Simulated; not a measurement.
CH3Cl2: results and run times by method

CH3Cl2 has 6 atoms, and is taken here as neutral and with spin multiplicity 2. A run at the CCSD(T)/def2-TZVPP level (157 basis functions) finished in 90 s, on 2 threads of an Arm Neoverse V1.

Neighbour distances: C–Cl 1.68 Å, Cl–H 1.30 Å, C–H 1.08 Å. No bond of normal length joins HCl and CH2Cl, which come within 2.08 Å. Single points, run with an electronic-structure code. Settings: unrestricted. Each run used 2 threads of an Arm Neoverse V1.

Method     Basis                       Energy (hartree)  Correlation energy (hartree)  Wall time  Notes
BLYP-D4    def2-TZVPP (157 functions)  −960.27354        –                             2.3 s
PBE-D4     def2-TZVPP (157 functions)  −959.86412        –                             2.4 s
B97M-V     def2-TZVPP (157 functions)  −960.05171        –                             10 s
r²SCAN-D4  def2-TZVPP (157 functions)  −960.20943        –                             6.0 s
B3LYP-D4   def2-TZVPP (157 functions)  −960.33382        –                             3.3 s
PBE0-D4    def2-TZVPP (157 functions)  −959.94308        –                             4.3 s
ωB97M-V    def2-TZVPP (157 functions)  −960.21542        –                             10 s
PBE-QIDH   def2-TZVPP (157 functions)  −959.76552        –                             4.9 s      11 frozen orbitals
MP2        def2-QZVPP (287 functions)  −959.22938        −0.59713                      16 s       11 frozen orbitals
RPA@PBE    def2-TZVPP (157 functions)  −959.50370        −0.93700                      4.2 s      11 frozen orbitals
CCSD(T)    def2-TZVPP (157 functions)  −959.22613        −0.62165                      90 s       11 frozen orbitals

No ratio to PBE-D4/def2-TZVPP is drawn for the higher levels, because of different settings or searches for a lower state.

The CCSD(T)/def2-TZVPP run was launched with:
    dft run in.yaml --threads 2 --pin off --events-out ev --progress --plain --max-ram 4352MiB

Each time is the wall time of a single run on a host shared with other jobs, which makes it rough. The program was a development build of December 2026, and later builds may differ in speed. Unless noted, its times include a search for a lower state from other starts. Results belong to these settings; their convergence is not shown here.
